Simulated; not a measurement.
What HF and r²SCAN cost for C3H7ClO2Si

C3H7ClO2Si (SMILES CCC(=O)O[SiH2]Cl) has 14 atoms, and is taken here as neutral and with spin multiplicity 1. A run at the r²SCAN-D4/def2-SVP level (141 basis functions) finished in 1.6 s, on 4 threads of an Arm Neoverse V2.

Neighbour distances include: Si–Cl 1.99 Å, Si–O 1.66 Å, C–O 1.20 to 1.34 Å, C–C 1.50 to 1.52 Å. Single points, run with an electronic-structure code. Each one ran with 4 threads of an Arm Neoverse V2.

Method     Basis                     Energy (hartree)  Wall time  Notes
r²SCAN-D4  def2-SVP (141 functions)  −1018.14187       1.6 s      no search from other starts
HF         STO-3G (50 functions)     −1004.24843       0.16 s

No ratio is drawn from the two times, since the runs differ in settings.

The r²SCAN-D4/def2-SVP run was launched with:
    dft run input.yaml --threads 4 --pin off --max-ram 7830MiB --events-out events.jsonl --progress --plain --runs-dir runs

Times are wall-clock times, each measured once on a host shared with other jobs, which makes it rough. The times of the program are those of a development build of December 2026. Unless noted, its times include a search for a lower state from other starts. Results belong to these settings; their convergence is not shown here.
